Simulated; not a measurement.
CH6ClFSi2: results and run times by method

CH6ClFSi2 (SMILES C[Si](F)([SiH3])Cl) has 11 atoms, and is taken here as neutral and with spin multiplicity 1. A run at the CCSD(T)/def2-TZVPP level (272 basis functions) finished in 2.3 min, on 4 threads of an Intel Xeon Platinum 8375C (Ice Lake). Every run below took under five minutes.

Neighbour distances include: Si–Cl 2.06 Å, Si–Si 2.34 Å, Si–F 1.60 Å, Si–C 1.85 Å. Single points, computed with an electronic-structure code. Each one ran with 4 threads of an Intel Xeon Platinum 8375C (Ice Lake).

Method        Basis                       Energy (hartree)  Correlation energy (hartree)  HOMO–LUMO gap (eV)  Dipole (D)  Wall time  Notes
BLYP-D4       def2-TZVPP (272 functions)  −1180.94101       –                             5.96                –           3.0 s
revPBE-D4     def2-TZVPP (272 functions)  −1180.73851       –                             5.94                –           3.1 s
B97M-V        def2-TZVPP (272 functions)  −1180.67102       –                             6.40                –           9.5 s
r²SCAN-D4     def2-TZVPP (272 functions)  −1180.82417       –                             6.46                1.99        7.0 s      also forces
CAM-B3LYP-D4  def2-TZVPP (272 functions)  −1180.95841       –                             10.38               –           4.8 s
HSE06-D4      def2-TZVPP (272 functions)  −1180.40792       –                             7.19                –           7.0 s
PBE0-D4       def2-TZVPP (272 functions)  −1180.43624       –                             7.96                –           3.9 s
B2PLYP        def2-TZVPP (272 functions)  −1180.50511       –                             –                   –           6.5 s      17 frozen orbitals
MP2           def2-QZVPP (504 functions)  −1179.36889       −0.93435                      –                   –           32 s       17 frozen orbitals
RPA@PBE       def2-TZVPP (272 functions)  −1179.78056       −1.45166                      –                   –           7.5 s      17 frozen orbitals
CCSD(T)       def2-TZVPP (272 functions)  −1179.34931       −0.95236                      –                   –           2.3 min    17 frozen orbitals

With matching settings and hardware, B2PLYP/def2-TZVPP took about 2.2 times as long as BLYP-D4/def2-TZVPP, RPA@PBE/def2-TZVPP about 2.5 times and CCSD(T)/def2-TZVPP about 47 times. No ratio to BLYP-D4/def2-TZVPP is drawn for r²SCAN-D4/def2-TZVPP or MP2/def2-QZVPP, since the runs differ in settings.

The CCSD(T)/def2-TZVPP run was launched with:
    dft run in.yaml --threads 4 --pin off --events-out ev --progress --plain --max-ram 10444MiB

Times are wall-clock times, each measured once on a shared host, where other jobs can slow it. The times of the program are those of a development build of December 2026. Unless noted, its times include a search for a lower state from other starts. The results hold for the settings shown, and need not be converged.
